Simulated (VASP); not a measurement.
# Timings for Zn8ClF15: PBE and r²SCAN

The system is a supercell of composition Zn8ClF15. A run at the r²SCAN level (24 atoms, 3×3×3 k mesh) took 18 min in VASP, with 4 MPI ranks on an Intel Xeon Platinum 8375C (Ice Lake).

Cell: 24 atoms, edges of 7.645, 6.954 and 7.342 Å, angles of 64.6°, 55.3° and 60.2°, 11.35 Å³ per atom. Single points with forces and stress, run with VASP 6.6.1. Settings: a 3×3×3 k mesh; no spin polarisation.
- PBE (plane waves to 520 eV with PAW (Cl, F, Zn)): 8.6 min with 1 MPI rank on an Intel Xeon 6975P-C (Granite Rapids); gap 3.55 eV, pressure 10.9 GPa, largest force 0.069 eV/Å
- r²SCAN (plane waves to 580 eV with PAW (Cl, F, Zn); also field gradients): 18 min with 4 MPI ranks on an Intel Xeon Platinum 8375C (Ice Lake); gap 4.26 eV, pressure 4.5 GPa, largest force 0.107 eV/Å

No ratio is drawn from the two times, since the runs differ in hardware and settings. The time of r²SCAN includes a first step with PBE, which took 5.9 min.

Each step of the r²SCAN run was launched with `mpirun -np 4 vasp_std > vasp.out`.

Times are wall-clock times, each measured once on a host shared with other jobs, which makes it rough. Gaps lie between the cell's highest filled and lowest empty level on the k mesh. Results belong to these settings; their convergence is not shown here.
